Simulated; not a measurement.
# What PBE and HSE06 cost for Al25C3H9O36

The system is a slab of composition Al25C3H9O36. A run at the HSE06-D3(BJ) level (73 atoms, 1×1×1 k mesh) finished in 12 s, on one NVIDIA H100 GPU and 4 threads of an AMD EPYC 7R13 (Zen 3).

Cell: 73 atoms, edges of 9.518, 9.518 and 21.506 Å, angles of 90°, 90° and 120°. Single points, computed with an electronic-structure code. Settings: a 1×1×1 k mesh; no spin polarisation. Each one ran with one NVIDIA H100 GPU and 4 threads of an AMD EPYC 7R13 (Zen 3).

| Method | Basis | Gap (eV) | Largest force (eV/Å) | Wall time | Notes |
| --- | --- | --- | --- | --- | --- |
| PBE-D3(BJ) | PAW, 420 eV | 0.67 | 6.141 | 1.9 s | also forces |
| r²SCAN+rVV10 | PAW, 500 eV | 0.71 | 7.209 | 8.1 s | also forces |
| HSE06-D3(BJ) | PAW, 420 eV | 1.26 | – | 12 s |  |

No ratio to PBE-D3(BJ) is drawn for r²SCAN+rVV10 or HSE06-D3(BJ), since the runs differ in settings. From PBE-D3(BJ) to HSE06-D3(BJ) the gap goes from 0.67 to 1.26 eV. The forces show that the atoms are well away from equilibrium.

Times are wall-clock times, each measured once on a shared host, where other jobs can slow it. Other jobs may have used the GPU too. The program was a development build of December 2026, and later builds may differ in speed. Gaps lie between the cell's highest filled and lowest empty level on the k mesh. The 1×1×1 mesh is coarse, and a denser one would cost more. The results hold for the settings shown, and need not be converged.
